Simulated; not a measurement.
# How long does PBE0 take for ZrSi2H6O5?

ZrSi2H6O5 has 14 atoms, and is taken here with a charge of −1 and with spin multiplicity 2. A run at the PBE0-D4/def2-SVP level (167 basis functions) needed 12 s, on 4 threads of an Arm Neoverse V1.

Neighbour distances include: Zr–Si 3.36 Å, Zr–O 1.93 to 1.97 Å, Si–O 1.66 to 1.67 Å, Si–H 1.49 Å. Single points, run with an electronic-structure code. Settings: def2-SVP (167 functions); unrestricted; no search from other starts; core potential. Hardware for each run: 4 threads of an Arm Neoverse V1.

| Method | Energy (hartree) | Wall time | Notes |
| --- | --- | --- | --- |
| PBE-D4 | −1005.03759 | 7.0 s | started from an earlier run |
| PBE0-D4 | −1005.05781 | 12 s |  |
| r²SCANh-D4 | −1005.45837 | 22 s | started from an earlier run |

No ratio to PBE-D4 is drawn for PBE0-D4 or r²SCANh-D4, because of different settings or a start from an earlier run. The highest filled level lies above zero in at least one run, where the extra charge is then held only by the finite basis.

The PBE0-D4 run was launched with `dft run in.yaml --threads 4 --pin off --events-out ev --progress --plain --max-ram 4787MiB`.

Each time is the wall time of a single run on a host shared with other jobs, which makes it rough. The times of the program are those of a development build of December 2026. The results hold for the settings shown, and need not be converged.
